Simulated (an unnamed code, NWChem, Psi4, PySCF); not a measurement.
# Timings for AgF: PBE, full CI and more

AgF (SMILES [F][Ag]) has 2 atoms, and is taken here as neutral and with spin multiplicity 3, which need not be its ground state. A run at the full CI/STO-3G level (32 basis functions) took 44 s in the unnamed code, on 1 thread of an Arm Neoverse V1.

Neighbour distances: Ag–F 1.99 Å. Single points, run with the unnamed code. Settings: unrestricted. Each one ran with 1 thread of an Arm Neoverse V1.

| Method | Basis | Energy (hartree) | Correlation energy (hartree) | Wall time | Notes |
| --- | --- | --- | --- | --- | --- |
| PBE | def2-TZVP (71 functions) | −246.69094 | – | 13 s | core potential |
| SVWN5 | def2-TZVP (71 functions) | −245.87779 | – | 6.9 s | core potential |
| r²SCAN | def2-TZVP (71 functions) | −246.78043 | – | 24 s | core potential |
| HF | def2-TZVP (71 functions) | −245.48900 | – | 5.7 s | core potential |
| B3LYP | def2-TZVP (71 functions) | −246.82129 | – | 9.3 s | core potential |
| HSE06 | def2-TZVP (71 functions) | −246.65722 | – | 11 s | core potential |
| PBE0 | def2-TZVP (71 functions) | −246.66194 | – | 9.6 s | core potential |
| B2PLYP | def2-TZVP (71 functions) | −246.56363 | – | 13 s | 1 frozen orbital; core potential |
| MP2 | def2-TZVP (71 functions) | −246.19524 | −0.70624 | 10 s | 1 frozen orbital; core potential |
| RPA@PBE | def2-TZVP (71 functions) | −246.45692 | −1.00663 | 27 s | 1 frozen orbital; core potential |
| CCSD(T) | def2-TZVP (71 functions) | −246.19711 | −0.70811 | 31 s | 1 frozen orbital; core potential |
| CCSDT | STO-3G (32 functions) | −5244.63469 | −0.06914 | 12 s | 15 frozen orbitals |
| CCSDT(Q) | STO-3G (32 functions) | −5244.63772 | −0.07218 | 18 s | 15 frozen orbitals |
| full CI | STO-3G (32 functions) | −5244.63555 | – | 44 s | 15 frozen orbitals |

No ratio to PBE/def2-TZVP is drawn for the higher levels, because of different settings or searches for a lower state. MP2/def2-TZVP gives 100 % of the correlation energy of CCSD(T)/def2-TZVP.

The geometry is the same as above. Single points, run with Psi4 1.11. Settings: def2-TZVP (71 functions); unrestricted; core potential.

| Method | Energy (hartree) | Correlation energy (hartree) | Dipole (D) | Hardware | Notes |
| --- | --- | --- | --- | --- | --- |
| SVWN5 | −245.87779 | – | 1.61 | 1 thread, AMD EPYC 7R43 (Zen 3) | also forces |
| M06-L | −246.85157 | – | 1.30 | 1 thread, AMD EPYC 7R43 (Zen 3) | also forces |
| HF | −245.48900 | – | 3.07 | 1 thread, AMD EPYC (Zen 3) | also forces |
| PBE0 | −246.66194 | – | 1.48 | 1 thread, AMD EPYC 7R43 (Zen 3) | also forces |
| DSD-PBEP86 | −246.38818 | – | – | 1 thread, Intel Xeon Platinum 8559C (Emerald Rapids) | 1 frozen orbital; density fitting for correlation |
| MP2 | −246.19524 | −0.70624 | – | 1 thread, AMD EPYC (Zen 3) | 1 frozen orbital |
| MP3 | −246.16349 | −0.67449 | – | 1 thread, Intel Xeon Platinum 8559C (Emerald Rapids) | 1 frozen orbital |
| CCSD(T) | −246.19711 | −0.70811 | – | 1 thread, AMD EPYC 7R43 (Zen 3) | 1 frozen orbital |

MP2 gives 100 % of the correlation energy of CCSD(T).

The geometry is the same as above. Single points, computed with PySCF 2.14.0. Settings: def2-TZVP (71 functions); unrestricted; core potential. Each one ran with 1 thread of an Arm Neoverse V2.

| Method | Energy (hartree) | Correlation energy (hartree) | Dipole (D) | Notes |
| --- | --- | --- | --- | --- |
| PBE | −246.69094 | – | 1.45 |  |
| r²SCAN | −246.78043 | – | 1.41 |  |
| PBE0 | −246.66194 | – | 1.48 |  |
| B2PLYP | −246.54072 | – | – | 1 frozen orbital |
| CCSD(T) | −246.17085 | −0.69242 | – | 1 frozen orbital |

The T1 diagnostic reaches 0.082, so coupled cluster is less dependable here than usual.

The geometry is the same as above. Single points, computed with NWChem 7.3.0. Settings: def2-TZVP (71 functions); unrestricted; core potential.

| Method | Energy (hartree) | Correlation energy (hartree) | Dipole (D) | Hardware | Notes |
| --- | --- | --- | --- | --- | --- |
| PBE | −246.67619 | – | 0.84 | 1 thread, AMD EPYC 9R45 (Zen 5) |  |
| r²SCAN | −246.76268 | – | 0.77 | 1 thread, AMD EPYC 9R45 (Zen 5) |  |
| HF | −245.48900 | – | – | 1 thread, AMD EPYC 9R14 (Zen 4) |  |
| PBE0 | −246.66194 | – | 1.48 | 1 thread, AMD EPYC 9R45 (Zen 5) |  |
| B2PLYP | −246.56363 | – | – | 1 thread, AMD EPYC 9R45 (Zen 5) | 1 frozen orbital |
| MP2 | −246.19524 | −0.70624 | – | 1 thread, AMD EPYC 9R14 (Zen 4) | 1 frozen orbital |
| MP3 | −246.16349 | −0.67449 | – | 1 thread, AMD EPYC 9R45 (Zen 5) | 1 frozen orbital |
| CCSD | −246.17986 | −0.69086 | – | 1 thread, AMD EPYC 9R14 (Zen 4) | 1 frozen orbital |

MP2 gives 102 % of the correlation energy of CCSD.

The full CI/STO-3G run was launched with `dft run molecule.yaml --threads 1 --pin off --max-ram 2610MiB --events-out events.jsonl --progress --plain --runs-dir runs`.

Each time is the wall time of a single run on a host shared with other jobs, which makes it rough. The unnamed code was a development build of December 2026, and later builds may differ in speed. Unless noted, its times include a search for a lower state from other starts. The results hold for the settings shown, and need not be converged.
